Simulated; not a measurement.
# What PBE and r²SCAN cost for PbSb3

The system is a crystal of composition PbSb3. A relaxation of cell and atoms at the r²SCAN level (4 atoms, 4×4×4 k mesh) needed 15 s, on 1 thread of a virtual AMD Turin (Zen 5).

Starting cell: 4 atoms, space group Fm-3m, edges of 5.599 Å, angles of 60°, 31.02 Å³ per atom. Relaxations of cell and atoms, run with an electronic-structure code. Settings: no spin polarisation.

| Method | Basis | k mesh | Relaxed volume (Å³/atom) | Gap (eV) | Wall time | Hardware |
| --- | --- | --- | --- | --- | --- | --- |
| PBE | PAW, 420 eV | 10×10×10 | 28.53 | none | 64 s | 1 thread, Arm Neoverse V1 |
| r²SCAN | PAW, 500 eV | 4×4×4 | 27.69 | none | 15 s | 1 thread, virtual AMD Turin (Zen 5) |

No cost ratio is given, since the runs differ in hardware and settings.

The r²SCAN run was launched with `dft run input.yaml --threads 1 --pin off --max-ram 3072MiB --backend cpu --events-out ev --progress --plain --runs-dir out`.

Each time is the wall time of a single run on a shared host, where other jobs can slow it. The program was a development build of December 2026, and later builds may differ in speed. Results belong to these settings; their convergence is not shown here.
